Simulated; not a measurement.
The cost of calculations on C3H8AlFO

C3H8AlFO (SMILES CO[CH2][Al]([CH3])[F]) has 14 atoms, and is taken here as neutral and with spin multiplicity 1. A run at the CCSD(T)/def2-SVP level (128 basis functions) finished in 17 s, on 2 threads of an Intel Xeon Platinum 8488C (Sapphire Rapids). Every run below took under a minute.

Neighbour distances: Al–F 1.68 Å, Al–C 1.95 to 1.99 Å, C–O 1.40 to 1.43 Å, C–H 1.10 to 1.12 Å. Single points, computed with an electronic-structure code. Hardware for each run: 2 threads of an Intel Xeon Platinum 8488C (Sapphire Rapids).

Method   Basis                       Energy (hartree)  Correlation energy (hartree)  HOMO–LUMO gap (eV)  Dipole (D)  Wall time  Notes
PBE0     def2-SVPD (194 functions)   −535.97691        –                             6.28                1.40        5.4 s      also forces
MP2      def2-TZVPP (309 functions)  −535.76388        −1.09312                      –                   –           7.8 s      10 frozen orbitals
CCSD(T)  def2-SVP (128 functions)    −535.17565        −0.94056                      –                   –           17 s       10 frozen orbitals

No ratio to PBE0/def2-SVPD is drawn for MP2/def2-TZVPP or CCSD(T)/def2-SVP, since the runs differ in settings.

Another geometry was used too. Neighbour distances: Al–F 1.66 Å, Al–C 1.98 to 2.02 Å, C–O 1.38 to 1.43 Å, C–H 1.09 to 1.12 Å. Single point, computed with an electronic-structure code. Settings: def2-SVP (128 functions); no search from other starts. r²SCAN-D4 took 1.7 s on 2 threads of an Intel Xeon Platinum 8488C (Sapphire Rapids). Result: energy −536.20168 hartree, HOMO–LUMO gap 4.77 eV.

The CCSD(T)/def2-SVP run was launched with:
    dft run input.yaml --threads 2 --pin off --max-ram 5220MiB --events-out events.jsonl --progress --plain --runs-dir runs

Times are wall-clock times, each measured once on a shared host, where other jobs can slow it. The times of the program are those of a development build of December 2026. Unless noted, its times include a search for a lower state from other starts. Results belong to these settings; their convergence is not shown here.
